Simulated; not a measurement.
# The cost of calculations on Au10Ga6As7

The system is an interface cell of composition Au10Ga6As7. A run at the HSE06 level (23 atoms, 4×4×1 k mesh) finished in 2.9 min, on 8 threads of an Intel Xeon Platinum 8259CL (Cascade Lake), building on an earlier run. Every run below took under five minutes.

Cell: 23 atoms, edges of 3.997, 3.997 and 29.388 Å, angles of 90°. Single points, computed with an electronic-structure code. Settings: plane waves to 420 eV with PAW; no spin polarisation. Each run used 8 threads of an Intel Xeon Platinum 8259CL (Cascade Lake).

| Method | k mesh | Gap (eV) | Wall time | Notes |
| --- | --- | --- | --- | --- |
| PBE | 8×8×1 | none | 19 s |  |
| HSE06 | 4×4×1 | none | 2.9 min | started from an earlier run; also fields on a grid |

No cost ratio is given, since the runs differ in settings.

The HSE06 run was launched with `dft run input.yaml --threads 8 --pin off --max-ram 23552MiB --backend cpu --events-out ev --progress --plain --runs-dir out`.

Each time is the wall time of a single run on a host shared with other jobs, which makes it rough. The program was a development build of December 2026, and later builds may differ in speed. The results hold for the settings shown, and need not be converged.
